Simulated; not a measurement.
# What PBE and MP2 cost for Mg2Te2

Mg2Te2 has 4 atoms, and is taken here as neutral and with spin multiplicity 5, which need not be its ground state. A run at the MP2/def2-TZVP level (164 basis functions) needed 4.1 s, on 4 threads of an Arm Neoverse V1, building on an earlier run. Every run below took under a minute.

Neighbour distances: Mg–Te 2.93 Å. Single points, run with an electronic-structure code. Settings: def2-TZVP (164 functions); unrestricted; no search from other starts; core potential; started from an earlier run. Hardware for each run: 4 threads of an Arm Neoverse V1.
- LDA: 2.2 s; energy −933.56925 hartree
- PBE-D4: 4.6 s; energy −935.98432 hartree
- r²SCAN-D4: 16 s; energy −936.40324 hartree
- PBE0-D4: 10 s; energy −936.06067 hartree
- ωB97X-V: 33 s; energy −936.12346 hartree
- MP2 (10 frozen orbitals): 4.1 s; energy −934.55177 hartree, correlation energy −1.23016 hartree

No ratio to PBE-D4 is drawn for the higher levels, because of a start from an earlier run.

The MP2 run was launched with `dft run in.yaml --threads 4 --pin off --events-out ev --progress --plain --max-ram 4787MiB`.

Times are wall-clock times, each measured once on a host shared with other jobs, which makes it rough. The program was a development build of December 2026, and later builds may differ in speed. Results belong to these settings; their convergence is not shown here.
